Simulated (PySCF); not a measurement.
# How long does B3LYP take for C4H4BFSi?

C4H4BFSi (SMILES FBC#CC#C[SiH3]) has 11 atoms, and is taken here as neutral and with spin multiplicity 1. An NMR calculation at the B3LYP/pcSseg-1 level (146 basis functions) needed 12 s in PySCF, on 1 thread of an Arm Neoverse V1. Every run below took under a minute.

Neighbour distances include: Si–C 1.84 Å, B–F 1.32 Å, C–C 1.23 to 1.36 Å, B–C 1.52 Å. NMR calculations, computed with PySCF 2.14.0 (with in-house routines). Settings: pcSseg-1 (146 functions); density fitting. Each one ran with 1 thread of an Arm Neoverse V1.
- KT3: 18 s; mean C shielding 98.0 ppm, mean H shielding 26.95 ppm, HOMO–LUMO gap 3.30 eV
- PBE: 17 s; mean C shielding 86.0 ppm, mean H shielding 26.64 ppm, HOMO–LUMO gap 3.24 eV
- B3LYP: 12 s; mean C shielding 85.4 ppm, mean H shielding 27.01 ppm, HOMO–LUMO gap 4.73 eV
- CAM-B3LYP: 17 s; mean C shielding 86.8 ppm, mean H shielding 26.98 ppm, HOMO–LUMO gap 7.40 eV
- LC-ωPBE: 23 s; mean C shielding 90.4 ppm, mean H shielding 26.99 ppm, HOMO–LUMO gap 9.78 eV

With matching settings and hardware, B3LYP took about 0.68 times as long as PBE. A ratio under one can come from fewer iterations or a quieter host.

Times are wall-clock times, each measured once on a host shared with other jobs, which makes it rough. The results hold for the settings shown, and need not be converged.
